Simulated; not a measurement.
How long does PBE0 take for C12H8F2I?

C12H8F2I has 23 atoms, and is taken here as neutral and with spin multiplicity 2. A run at the PBE0-D4/def2-SVP level (262 basis functions) took 19 s, on 4 threads of an Arm Neoverse V2, building on an earlier run. Every run below took under a minute.

Neighbour distances: C–I 2.11 Å, C–F 1.34 Å, C–C 1.38 to 1.41 Å, C–H 1.09 Å. No bond of normal length joins C6H4F and C6H4FI, which come within 2.85 Å. Single points, computed with an electronic-structure code. Settings: def2-SVP (262 functions); unrestricted; no search from other starts; core potential; started from an earlier run. Hardware for each run: 4 threads of an Arm Neoverse V2.

Method   Energy (hartree)  Wall time
PBE-D4   −958.13836        12 s
PBE0-D4  −958.19799        19 s

No ratio is drawn from the two times, because of a start from an earlier run.

The PBE0-D4 run was launched with:
    dft run in.yaml --threads 4 --pin off --events-out ev --progress --plain --max-ram 6963MiB

Each time is the wall time of a single run on a host shared with other jobs, which makes it rough. The program was a development build of December 2026, and later builds may differ in speed. Results belong to these settings; their convergence is not shown here.
